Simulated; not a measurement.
# Yb3Ge5: results and run times by method

The system is a crystal of composition Yb3Ge5. A relaxation of cell and atoms at the r²SCAN level (8 atoms, 6×6×8 k mesh) needed 63 s, on 8 threads of an Intel Xeon 6975P-C (Granite Rapids). Every run below took under five minutes.

Starting cell: 8 atoms, space group P-62m, edges of 6.974, 6.974 and 4.314 Å, angles of 90°, 90° and 120°, 22.72 Å³ per atom. Relaxations of cell and atoms, computed with an electronic-structure code. Settings: a 6×6×8 k mesh; no spin polarisation.
- PBE (plane waves to 420 eV with PAW): 86 s on 8 threads of an Arm Neoverse V1; relaxed volume 21.82 Å³/atom, no gap
- PBEsol (plane waves to 420 eV with PAW): 90 s on 8 threads of an Arm Neoverse V1; relaxed volume 20.54 Å³/atom, no gap
- r²SCAN (plane waves to 500 eV with PAW; also fields on a grid): 63 s on 8 threads of an Intel Xeon 6975P-C (Granite Rapids); relaxed volume 21.38 Å³/atom, no gap

No ratio to PBE is drawn for r²SCAN, since the runs differ in hardware and settings.

The r²SCAN run was launched with `dft run input.yaml --threads 8 --pin off --max-ram 14336MiB --backend cpu --events-out ev --progress --plain --runs-dir out`.

Times are wall-clock times, each measured once on a shared host, where other jobs can slow it. The times of the program are those of a development build of December 2026. The results hold for the settings shown, and need not be converged.
